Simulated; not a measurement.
# C2H9FGeN2: results and run times by method

C2H9FGeN2 (SMILES C[NH][GeH]([F])[NH]C) has 15 atoms, and is taken here as neutral and with spin multiplicity 1. A run at the CCSD(T)/def2-SVP level (147 basis functions) finished in 42 s, on 4 threads of an Arm Neoverse V1. Every run below took under a minute.

Neighbour distances include: Ge–F 1.76 Å, Ge–N 1.81 to 1.82 Å, C–N 1.45 Å, Ge–H 1.54 Å. Single points, computed with an electronic-structure code. Each one ran with 4 threads of an Arm Neoverse V1.

| Method | Basis | Energy (hartree) | Correlation energy (hartree) | Wall time | Notes |
| --- | --- | --- | --- | --- | --- |
| MP2 | def2-TZVPP (329 functions) | −2366.14347 | −1.28418 | 9.6 s | 14 frozen orbitals |
| CCSD(T) | def2-SVP (147 functions) | −2365.36736 | −1.11955 | 42 s | 14 frozen orbitals |

No cost ratio is given, since the runs differ in settings.

Another geometry was used too. Neighbour distances include: Ge–F 1.77 Å, Ge–N 1.80 Å, C–N 1.46 Å, Ge–H 1.51 Å. Single point, computed with an electronic-structure code. Settings: def2-SVP (147 functions); no search from other starts. r²SCAN-D4 took 2.7 s on 4 threads of an Arm Neoverse V1. Result: energy −2367.38546 hartree.

The CCSD(T)/def2-SVP run was launched with `dft run input.yaml --threads 4 --pin off --max-ram 7830MiB --events-out events.jsonl --progress --plain --runs-dir runs`.

Each time is the wall time of a single run on a shared host, where other jobs can slow it. The program was a development build of December 2026, and later builds may differ in speed. Unless noted, its times include a search for a lower state from other starts. Results belong to these settings; their convergence is not shown here.
